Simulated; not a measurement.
# C24H18: results and run times by method

C24H18 has 42 atoms, and is taken here with a charge of −1 and with spin multiplicity 2. A run at the PBE0-D4/def2-TZVP level (852 basis functions) took 16 s, on one NVIDIA H100 GPU and 2 threads of an AMD EPYC 7R13 (Zen 3).

Neighbour distances: C–C 1.39 to 1.48 Å, C–H 1.09 Å. Single points, computed with an electronic-structure code. Settings: def2-TZVP (852 functions); unrestricted; no search from other starts; density fitting. Hardware for each run: one NVIDIA H100 GPU and 2 threads of an AMD EPYC 7R13 (Zen 3).

| Method | Energy (hartree) | Wall time | Notes |
| --- | --- | --- | --- |
| PBE-D4 | −924.62110 | 12 s | started from an earlier run |
| PBE0-D4 | −924.69162 | 16 s |  |

No ratio is drawn from the two times, since the runs differ in settings. The highest filled level lies above zero in at least one run, where the extra charge is then held only by the finite basis. A busy host probably lengthened the run of PBE0-D4.

The PBE0-D4 run was launched with `dft run in.yaml --threads 2 --pin off --events-out ev --progress --plain --max-ram 32768MiB --backend cuda --devices 0, --max-vram 18GiB`.

Each time is the wall time of a single run on a shared host, where other jobs can slow it. Other jobs may have used the GPU too. The times of the program are those of a development build of December 2026. The results hold for the settings shown, and need not be converged.
